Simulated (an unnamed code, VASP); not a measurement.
# What HSE06 cost for Mg5Zn7O12

The system is an interface cell of composition Mg5Zn7O12. A run at the HSE06 level (24 atoms, 4×4×1 k mesh) finished in 68 s in the unnamed code, on 7 threads of an Arm Neoverse V2.

Cell: 24 atoms, edges of 3.016, 3.016 and 25.371 Å, angles of 90°. Single points with forces, populations and analysis of states, run with the unnamed code. Settings: a 4×4×1 k mesh; no spin polarisation. Each one ran with 7 threads of an Arm Neoverse V2.
- r²SCAN (plane waves to 500 eV with PAW): 6.7 s; gap 1.99 eV, largest force 0.055 eV/Å
- HSE06 (plane waves to 420 eV with PAW): 68 s; gap 3.16 eV, largest force 0.071 eV/Å

No ratio is drawn from the two times, since the runs differ in settings.

The cell is the same as above. Single points with forces and stress, run with VASP 6.6.1. Settings: no spin polarisation. Each run used 1 MPI rank on a virtual AMD Turin.
- PBEsol (plane waves to 520 eV with PAW (Mg, O, Zn); 6×6×1 mesh): gap 1.29 eV, largest force 0.049 eV/Å
- r²SCAN (plane waves to 580 eV with PAW (Mg, O, Zn); 4×4×1 mesh): gap 1.97 eV, largest force 0.120 eV/Å

Each step of the r²SCAN (VASP) run was launched with `mpirun -np 1 vasp_std > vasp.out`.

Each time is the wall time of a single run on a shared host, where other jobs can slow it. The times of the unnamed code are those of a development build of December 2026. Gaps lie between the cell's highest filled and lowest empty level on the k mesh. Results belong to these settings; their convergence is not shown here.
